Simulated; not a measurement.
# The cost of calculations on V3Al

The system is a crystal of composition V3Al. A relaxation of cell and atoms at the r²SCAN level (8 atoms, 8×8×8 k mesh) needed 3.4 min, on 1 thread of an Arm Neoverse V2.

Starting cell: 8 atoms, space group Pm-3n, edges of 4.790 Å, angles of 90°, 13.73 Å³ per atom. Relaxations of cell and atoms, run with an electronic-structure code. Further output: populations. Settings: an 8×8×8 k mesh; spin-polarised.

| Method | Basis | Relaxed volume (Å³/atom) | Gap (eV) | Net moment (μB) | Wall time | Hardware |
| --- | --- | --- | --- | --- | --- | --- |
| PBE-D3(BJ) | PAW, 420 eV | 13.28 | none | 1.26 | 5.9 min | 1 thread, Intel Xeon at 2.5 GHz (Skylake/Cascade Lake) |
| r²SCAN | PAW, 500 eV | 13.70 | none | 3.47 | 3.4 min | 1 thread, Arm Neoverse V2 |

No ratio is drawn from the two times, since the runs differ in hardware and settings.

The r²SCAN run was launched with `dft run input.yaml --threads 1 --pin off --max-ram 2560MiB --backend cpu --events-out ev --progress --plain --runs-dir out`.

Each time is the wall time of a single run on a shared host, where other jobs can slow it. The times of the program are those of a development build of December 2026. With spin, its times can include a search for a lower state. Some runs may not have reached the lowest state. The results hold for the settings shown, and need not be converged.
